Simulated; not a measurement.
# How long does r²SCAN take for C2H3FGe2?

C2H3FGe2 has 8 atoms, and is taken here as neutral and with spin multiplicity 1. A run at the r²SCAN-D4/def2-SVP level (121 basis functions) took 8.1 s, on 2 threads of an AMD EPYC (Zen 3). Every run below took under ten seconds.

Neighbour distances include: Ge–F 1.83 Å, Ge–C 2.04 to 2.45 Å, C–C 1.23 Å, Ge–H 1.63 to 1.66 Å. Single points, computed with an electronic-structure code. Hardware for each run: 2 threads of an AMD EPYC (Zen 3).

| Method | Basis | Energy (hartree) | Wall time | Notes |
| --- | --- | --- | --- | --- |
| r²SCAN-D4 | def2-SVP (121 functions) | −4331.03462 | 8.1 s | no search from other starts |
| HF | STO-3G (54 functions) | −4277.91290 | 2.5 s |  |

No ratio is drawn from the two times, since the runs differ in settings.

The r²SCAN-D4/def2-SVP run was launched with `dft run input.yaml --threads 2 --pin off --max-ram 4350MiB --events-out events.jsonl --progress --plain --runs-dir runs`.

Times are wall-clock times, each measured once on a host shared with other jobs, which makes it rough. The program was a development build of December 2026, and later builds may differ in speed. Unless noted, its times include a search for a lower state from other starts. The results hold for the settings shown, and need not be converged.
